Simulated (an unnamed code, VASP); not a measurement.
# Timings for CuF: PBE, HSE06 and more

The system is a crystal of composition CuF. A relaxation of cell and atoms at the HSE06 level (2 atoms, 6×6×4 k mesh) took 3.7 min in the unnamed code, on 2 threads of an Intel Xeon Platinum 8259CL (Cascade Lake).

Starting cell: 2 atoms, space group P4/mmm, edges of 2.471, 2.471 and 3.417 Å, angles of 90°, 10.43 Å³ per atom. Relaxations of cell and atoms, computed with the unnamed code. Settings: plane waves to 420 eV with PAW.

| Method | k mesh | Relaxed volume (Å³/atom) | Gap (eV) | Wall time | Hardware | Notes |
| --- | --- | --- | --- | --- | --- | --- |
| PBE | 8×8×6 | 10.89 | none | 70 s | 1 thread, Arm Neoverse N1 | spin-polarised; also populations |
| HF | 6×6×4 | 11.60 | 11.77 | 1.8 min | 1 × NVIDIA H100 + 2 threads, AMD EPYC 7R13 (Zen 3) | no spin polarisation; also fields on a grid |
| HSE06 | 6×6×4 | 10.58 | – | 3.7 min | 2 threads, Intel Xeon Platinum 8259CL (Cascade Lake) | no spin polarisation |
| PBE0 | 6×6×4 | 10.54 | 0.89 | 2.3 min | 1 × NVIDIA H100 + 2 threads, AMD EPYC 7R13 (Zen 3) | no spin polarisation |
| PBEsol0 | 6×6×4 | 9.98 | 0.82 | 92 s | 1 × NVIDIA H100 + 2 threads, AMD EPYC 7R13 (Zen 3) | no spin polarisation; also fields on a grid |

No ratio to PBE is drawn for HSE06, PBE0 or PBEsol0, since the runs differ in hardware and settings.

The starting cell is the same as at the start above. Relaxations of cell and atoms, run with VASP 6.6.1. Settings: plane waves to 600 eV with PAW (Cu, F); an 11×11×8 k mesh; no spin polarisation.

| Method | Relaxed volume (Å³/atom) | Gap (eV) |
| --- | --- | --- |
| PBE | 10.86 | none |
| r²SCAN | 10.27 | none |

The cell relaxes to 10.27 Å³ per atom with r²SCAN, against 10.86 with PBE.

The HSE06 run was launched with `dft run input.yaml --threads 2 --pin off --max-ram 5632MiB --backend cpu --events-out ev --progress --plain --runs-dir out`.

Each time is the wall time of a single run on a shared host, where other jobs can slow it. Other jobs may have used the GPU too. The unnamed code was a development build of December 2026, and later builds may differ in speed. Gaps are read on the k mesh, which can miss the band edges. Some runs may not have reached the lowest state. Results belong to these settings; their convergence is not shown here.
